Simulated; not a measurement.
# GaBSnH2Se: results and run times by method

GaBSnH2Se has 6 atoms, and is taken here as neutral and with spin multiplicity 1. A run at the r²SCAN-D4/def2-SVP level (114 basis functions) finished in 3.3 s, on 2 threads of an Arm Neoverse V1. Every run below took under ten seconds.

Neighbour distances: Sn–Se 2.48 Å, B–Sn 2.44 Å, B–Se 1.99 Å, B–H 1.20 to 1.21 Å. No bond of normal length joins BSnH2Se and Ga, which come within 2.60 Å. Single points, run with an electronic-structure code. Each run used 2 threads of an Arm Neoverse V1.
- r²SCAN-D4 (def2-SVP, 114 functions; no search from other starts; core potential): 3.3 s; energy −4566.29294 hartree
- HF (STO-3G, 70 functions): 7.5 s; energy −10263.21628 hartree

No ratio is drawn from the two times, since the runs differ in settings.

The r²SCAN-D4/def2-SVP run was launched with `dft run input.yaml --threads 2 --pin off --max-ram 4350MiB --events-out events.jsonl --progress --plain --runs-dir runs`.

Each time is the wall time of a single run on a host shared with other jobs, which makes it rough. The program was a development build of December 2026, and later builds may differ in speed. Unless noted, its times include a search for a lower state from other starts. The results hold for the settings shown, and need not be converged.
